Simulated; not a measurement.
# What HF and r²SCAN cost for CH6AlClSi2

CH6AlClSi2 has 11 atoms, and is taken here as neutral and with spin multiplicity 1. A run at the r²SCAN-D4/def2-SVP level (116 basis functions) finished in 2.9 s, on 2 threads of an Arm Neoverse V1. Every run below took under ten seconds.

Neighbour distances include: Al–Cl 2.04 Å, Si–Si 2.31 Å, Al–Si 2.43 to 2.62 Å, Si–C 1.91 Å. Single points, computed with an electronic-structure code. Each one ran with 2 threads of an Arm Neoverse V1.
- r²SCAN-D4 (def2-SVP, 116 functions; no search from other starts): 2.9 s; energy −1322.77713 hartree
- HF (STO-3G, 47 functions): 0.24 s; energy −1305.70181 hartree

No cost ratio is given, since the runs differ in settings.

The r²SCAN-D4/def2-SVP run was launched with `dft run input.yaml --threads 2 --pin off --max-ram 4350MiB --events-out events.jsonl --progress --plain --runs-dir runs`.

Times are wall-clock times, each measured once on a shared host, where other jobs can slow it. The program was a development build of December 2026, and later builds may differ in speed. Unless noted, its times include a search for a lower state from other starts. Results belong to these settings; their convergence is not shown here.
